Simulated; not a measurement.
# What PBE and r²SCAN cost for SnC2

The system is a crystal of composition SnC2. A run at the r²SCAN level (3 atoms, 12×12×12 k mesh) needed 15 s, on 1 thread of an Intel Xeon Platinum 8259CL (Cascade Lake). Every run below took under a minute.

Starting cell: 3 atoms, space group R-3m, edges of 4.237 Å, angles of 68.4°, 21.11 Å³ per atom. Relaxation of cell and atoms, run with an electronic-structure code. Settings: plane waves to 420 eV with PAW; a 5×5×5 k mesh; no spin polarisation. PBE took 18 s on 1 thread of an Intel Xeon Platinum 8259CL (Cascade Lake). Result: relaxed volume 13.63 Å³/atom, no gap.

Another cell: 3 atoms, space group R-3m, edges of 4.401 Å, angles of 46.5°, 13.65 Å³ per atom. Single point with forces and stress, run with an electronic-structure code. Settings: plane waves to 500 eV with PAW; a 12×12×12 k mesh; no spin polarisation. r²SCAN took 15 s on 1 thread of an Intel Xeon Platinum 8259CL (Cascade Lake). Result: no gap, pressure −3.3 GPa, largest force 0.089 eV/Å.

The r²SCAN run was launched with `dft run input.yaml --threads 1 --pin off --max-ram 2560MiB --backend cpu --events-out ev --progress --plain --runs-dir out`.

Each time is the wall time of a single run on a shared host, where other jobs can slow it. The program was a development build of December 2026, and later builds may differ in speed. Results belong to these settings; their convergence is not shown here.
